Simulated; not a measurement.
# Timings for NaLiI2: PBE, G₀W₀@PBE and more

The system is a crystal of composition NaLiI2. A run at the G₀W₀@PBE level (4 atoms, 4×4×4 k mesh) finished in 14 min, on 2 threads of an Arm Neoverse V1.

Cell: 4 atoms, space group R-3m, edges of 7.692 Å, angles of 33.2°, 30.45 Å³ per atom. Single points, run with an electronic-structure code. Settings: no spin polarisation.
- PBE (plane waves to 420 eV with PAW; 6×6×6 mesh; also forces, stress and fields on a grid): 4.7 s on 4 threads of an Arm Neoverse N1; gap 3.87 eV, pressure 0.3 GPa, largest force 0.065 eV/Å
- r²SCAN (plane waves to 500 eV with PAW; 6×6×6 mesh; also forces and stress): 5.9 s on 2 threads of an Arm Neoverse V2; gap 4.69 eV, pressure 0.0 GPa, largest force 0.000 eV/Å
- HSE06 (plane waves to 420 eV with PAW; 4×4×4 mesh; also forces, stress and fields on a grid): 49 s on 4 threads of an Arm Neoverse N1; gap 4.90 eV, pressure 0.0 GPa, largest force 0.053 eV/Å
- G₀W₀@PBE (plane waves to 420 eV with PAW; 4×4×4 mesh; 458 empty bands; screening to 140 eV; contour deformation): 14 min on 2 threads of an Arm Neoverse V1; gap 5.72 eV

No ratio to PBE is drawn for r²SCAN, HSE06 or G₀W₀@PBE, since the runs differ in hardware or settings. The 5.72 eV of G₀W₀@PBE is a quasiparticle gap; its starting point has 3.87 eV.

The G₀W₀@PBE run was launched with `dft run input.yaml --threads 2 --pin off --max-ram 3686MiB --backend cpu --events-out ev --progress --plain --runs-dir out`.

Each time is the wall time of a single run on a shared host, where other jobs can slow it. The program was a development build of December 2026, and later builds may differ in speed. Gaps are read on the k mesh, which can miss the band edges. The results hold for the settings shown, and need not be converged.
